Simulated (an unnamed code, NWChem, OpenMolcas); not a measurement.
# SnSiH5O at 8 levels of theory: results, times and hardware

SnSiH5O (SMILES [SiH3][O][SnH2]) has 8 atoms, and is taken here as neutral and with spin multiplicity 2. A run at the CCSD(T)/def2-SVPD level (119 basis functions) took 5.0 min in the unnamed code, on 1 thread of an Arm Neoverse V1.

Neighbour distances: Sn–O 1.97 Å, Si–O 1.63 Å, Sn–H 1.72 to 1.73 Å, Si–H 1.49 Å. Single points, computed with the unnamed code. Settings: def2-SVPD (119 functions); unrestricted; core potential. Hardware for each run: 1 thread of an Arm Neoverse V1.

| Method | Energy (hartree) | Correlation energy (hartree) | Wall time | Notes |
| --- | --- | --- | --- | --- |
| PBE | −581.61783 | – | 18 s |  |
| revPBE | −581.82196 | – | 20 s |  |
| r²SCAN | −581.88046 | – | 40 s |  |
| HF | −579.91913 | – | 9.0 s |  |
| PBE0 | −581.66133 | – | 28 s |  |
| MP2 | −580.33047 | −0.41134 | 9.9 s | 10 frozen orbitals |
| CCSD(T) | −580.38467 | −0.46554 | 5.0 min | 10 frozen orbitals |

No ratio to PBE is drawn for the higher levels, because of different settings or searches for a lower state. MP2 gives 88 % of the correlation energy of CCSD(T).

The geometry is the same as above. Single points, run with OpenMolcas 26.06. Settings: def2-SVPD (119 functions); unrestricted; core potential. Each one ran with 1 thread of an AMD EPYC 7R43 (Zen 3).

| Method | Energy (hartree) | Dipole (D) | Notes |
| --- | --- | --- | --- |
| PBE | −581.61783 | 1.67 | also forces |
| r²SCAN | −581.88039 | 1.82 |  |
| HF | −579.91913 | 2.17 | also forces |
| B3LYP | −581.96442 | 1.84 | also forces |

The geometry is the same as above. Single points with forces, run with NWChem 7.3.0. Settings: def2-SVPD (119 functions); unrestricted; core potential. Each run used 1 thread of an Intel Xeon 6975P-C (Granite Rapids).

| Method | Energy (hartree) | Correlation energy (hartree) | Dipole (D) | Notes |
| --- | --- | --- | --- | --- |
| PBE | −581.61783 | – | – |  |
| HF | −579.91913 | – | – |  |
| PBE0 | −581.66133 | – | 1.88 |  |
| MP2 | −580.33047 | −0.41134 | – | 10 frozen orbitals |

At the same numerical settings on the same kind of machine, PBE0 took about as long as PBE. No ratio to PBE is drawn for MP2, since the runs differ in settings.

The CCSD(T) run was launched with `dft run in.yaml --threads 1 --pin off --max-ram 3480MiB --events-out events.jsonl --progress --plain --runs-dir runs`.

Times are wall-clock times, each measured once on a shared host, where other jobs can slow it. The times of the unnamed code are those of a development build of December 2026. Unless noted, its times include a search for a lower state from other starts. Results belong to these settings; their convergence is not shown here.
